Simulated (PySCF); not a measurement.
# C7H5ClO2: results and run times by method

C7H5ClO2 (SMILES CC1=CC(=O)C(Cl)=CC1=O) has 15 atoms, and is taken here as neutral and with spin multiplicity 1. An NMR calculation at the PBE0/pcSseg-1 level (202 basis functions) took 25 s in PySCF, on 1 thread of an Arm Neoverse V2. Every run below took under a minute.

Neighbour distances: C–Cl 1.71 Å, C–O 1.21 to 1.22 Å, C–C 1.34 to 1.50 Å, C–H 1.09 to 1.10 Å. NMR calculation, run with PySCF 2.14.0 (with in-house routines). Settings: pcSseg-1 (202 functions); density fitting. PBE0 took 25 s on 1 thread of an Arm Neoverse V2. Result: mean C shielding 44.7 ppm, mean H shielding 27.34 ppm, HOMO–LUMO gap 4.42 eV.

The geometry is the same as above. Single point, run with PySCF 2.14.0 (with in-house routines). Settings: ma-def2-SVP (209 functions); density fitting. ωB97X-D3(BJ) took 35 s on 1 thread of an Arm Neoverse N1. Result: energy −880.09500 hartree, HOMO–LUMO gap 8.75 eV, dipole 1.98 D.

Times are wall-clock times, each measured once on a host shared with other jobs, which makes it rough. Results belong to these settings; their convergence is not shown here.
